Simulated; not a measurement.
# Timings for C6H7NOS: r²SCAN, CCSD(T) and more

C6H7NOS (SMILES C=C1CC=C(C(N)=S)O1) has 16 atoms, and is taken here as neutral and with spin multiplicity 1. A run at the CCSD(T)/def2-SVP level (165 basis functions) took 80 s, on 4 threads of an Arm Neoverse V1. Every run below took under five minutes.

Neighbour distances include: C–S 1.67 Å, C–O 1.39 Å, C–N 1.35 Å, C–C 1.34 to 1.52 Å. Single points, computed with an electronic-structure code. Each one ran with 4 threads of an Arm Neoverse V1.

| Method | Basis | Energy (hartree) | Correlation energy (hartree) | Wall time | Notes |
| --- | --- | --- | --- | --- | --- |
| MP2 | def2-TZVPP (388 functions) | −759.78913 | −1.56033 | 18 s | 13 frozen orbitals |
| CCSD(T) | def2-SVP (165 functions) | −759.05811 | −1.37474 | 80 s | 13 frozen orbitals |

No ratio is drawn from the two times, since the runs differ in settings.

Another geometry was used too. Neighbour distances include: C–S 1.64 Å, C–O 1.36 to 1.37 Å, C–N 1.35 Å, C–C 1.32 to 1.51 Å. Single point, run with an electronic-structure code. Settings: def2-SVP (165 functions); no search from other starts. r²SCAN-D4 took 2.9 s on 4 threads of an Arm Neoverse V1. Result: energy −760.35932 hartree.

The CCSD(T)/def2-SVP run was launched with `dft run input.yaml --threads 4 --pin off --max-ram 7830MiB --events-out events.jsonl --progress --plain --runs-dir runs`.

Times are wall-clock times, each measured once on a shared host, where other jobs can slow it. The times of the program are those of a development build of December 2026. Unless noted, its times include a search for a lower state from other starts. Results belong to these settings; their convergence is not shown here.
